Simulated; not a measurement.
# Timings for Bi8H10O17: PBE, B2PLYP and more

Bi8H10O17 has 35 atoms, and is taken here with a charge of +1 and with spin multiplicity 2. A run at the B2PLYP/def2-SVP level (496 basis functions) needed 28 s, on one NVIDIA H100 GPU and 2 threads of an AMD EPYC 7R13 (Zen 3), building on an earlier run. Every run below took under a minute.

Neighbour distances: Bi–Bi 3.39 to 3.68 Å, Bi–O 2.09 to 2.65 Å, O–H 0.98 to 1.04 Å. Single points, run with an electronic-structure code. Settings: def2-SVP (496 functions); unrestricted; no search from other starts; density fitting; core potential. Each run used one NVIDIA H100 GPU and 2 threads of an AMD EPYC 7R13 (Zen 3).

| Method | Energy (hartree) | Wall time | Notes |
| --- | --- | --- | --- |
| PBE-D4 | −3000.16820 | 15 s | started from an earlier run |
| PBE0-D4 | −2999.76885 | 40 s |  |
| B2PLYP | −2997.35689 | 28 s | 49 frozen orbitals; started from an earlier run |

No ratio to PBE-D4 is drawn for PBE0-D4 or B2PLYP, because of different settings or a start from an earlier run.

The B2PLYP run was launched with `dft run in.yaml --threads 2 --pin off --events-out ev --progress --plain --max-ram 32768MiB --backend cuda --devices 0, --max-vram 18GiB`.

Each time is the wall time of a single run on a shared host, where other jobs can slow it. Other jobs may have used the GPU too. The program was a development build of December 2026, and later builds may differ in speed. Results belong to these settings; their convergence is not shown here.
